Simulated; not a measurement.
C2H5AlClF: results and run times by method

C2H5AlClF has 10 atoms, and is taken here as neutral and with spin multiplicity 1. A run at the r²SCAN-D4/def2-SVP level (103 basis functions) took 3.3 s, on 1 thread of an Arm Neoverse V1. Every run below took under ten seconds.

Neighbour distances include: Al–Cl 2.03 Å, Al–F 1.66 Å, C–C 1.33 Å, Al–H 1.51 Å. No bond of normal length joins C2H4 and AlHClF, which come within 2.63 Å. Single points, run with an electronic-structure code. Each one ran with 1 thread of an Arm Neoverse V1.

Method     Basis                     Energy (hartree)  Wall time  Notes
r²SCAN-D4  def2-SVP (103 functions)  −881.30017        3.3 s      no search from other starts
HF         STO-3G (38 functions)     −869.42542        0.26 s

No cost ratio is given, since the runs differ in settings.

The r²SCAN-D4/def2-SVP run was launched with:
    dft run input.yaml --threads 1 --pin off --max-ram 2610MiB --events-out events.jsonl --progress --plain --runs-dir runs

Times are wall-clock times, each measured once on a host shared with other jobs, which makes it rough. The times of the program are those of a development build of December 2026. Unless noted, its times include a search for a lower state from other starts. The results hold for the settings shown, and need not be converged.
